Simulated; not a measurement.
# C2H5BF2O: results and run times by method

C2H5BF2O (SMILES CCOB(F)F) has 11 atoms, and is taken here as neutral and with spin multiplicity 1. A run at the CCSD(T)/def2-TZVPP level (256 basis functions) needed 6.7 min, on 4 threads of an Arm Neoverse N1. Every run below took under ten minutes.

Neighbour distances include: C–O 1.43 Å, B–F 1.32 to 1.33 Å, B–O 1.34 Å, C–C 1.51 Å. Single points, computed with an electronic-structure code. Each one ran with 4 threads of an Arm Neoverse N1.

| Method | Basis | Energy (hartree) | Correlation energy (hartree) | HOMO–LUMO gap (eV) | Dipole (D) | Wall time | Notes |
| --- | --- | --- | --- | --- | --- | --- | --- |
| BLYP-D4 | def2-TZVPP (256 functions) | −379.25152 | – | 7.62 | – | 3.2 s |  |
| revPBE-D4 | def2-TZVPP (256 functions) | −379.20772 | – | 7.75 | – | 3.1 s |  |
| B97M-V | def2-TZVPP (256 functions) | −379.23925 | – | 8.40 | – | 15 s |  |
| r²SCAN-D4 | def2-TZVPP (256 functions) | −379.13832 | – | 8.77 | 2.47 | 7.5 s | also forces |
| HF | x2c-TZVPPall (256 functions) | −377.68288 | – | – | – | 20 s |  |
| CAM-B3LYP-D4 | def2-TZVPP (256 functions) | −379.20251 | – | 12.29 | – | 6.0 s |  |
| HSE06-D4 | def2-TZVPP (256 functions) | −378.90401 | – | 9.36 | – | 5.5 s |  |
| PBE0-D4 | def2-TZVPP (256 functions) | −378.92215 | – | 10.12 | – | 4.5 s |  |
| PBE-QIDH | def2-TZVPP (256 functions) | −378.87292 | – | – | – | 9.0 s | 6 frozen orbitals |
| MP2 | def2-QZVPP (492 functions) | −378.70263 | −1.26324 | – | – | 38 s | 6 frozen orbitals |
| RPA@PBE | def2-TZVPP (256 functions) | −379.17576 | −1.82043 | – | – | 10 s | 6 frozen orbitals |
| CCSD(T) | def2-TZVPP (256 functions) | −378.65685 | −1.23486 | – | – | 6.7 min | 6 frozen orbitals |

At the same numerical settings on the same kind of machine, PBE-QIDH/def2-TZVPP took about 2.9 times as long as BLYP-D4/def2-TZVPP, RPA@PBE/def2-TZVPP about 3.2 times and CCSD(T)/def2-TZVPP about 130 times. No ratio to BLYP-D4/def2-TZVPP is drawn for r²SCAN-D4/def2-TZVPP or MP2/def2-QZVPP, since the runs differ in settings.

The CCSD(T)/def2-TZVPP run was launched with `dft run in.yaml --threads 4 --pin off --events-out ev --progress --plain --max-ram 10444MiB`.

Times are wall-clock times, each measured once on a shared host, where other jobs can slow it. The program was a development build of December 2026, and later builds may differ in speed. Unless noted, its times include a search for a lower state from other starts. The results hold for the settings shown, and need not be converged.
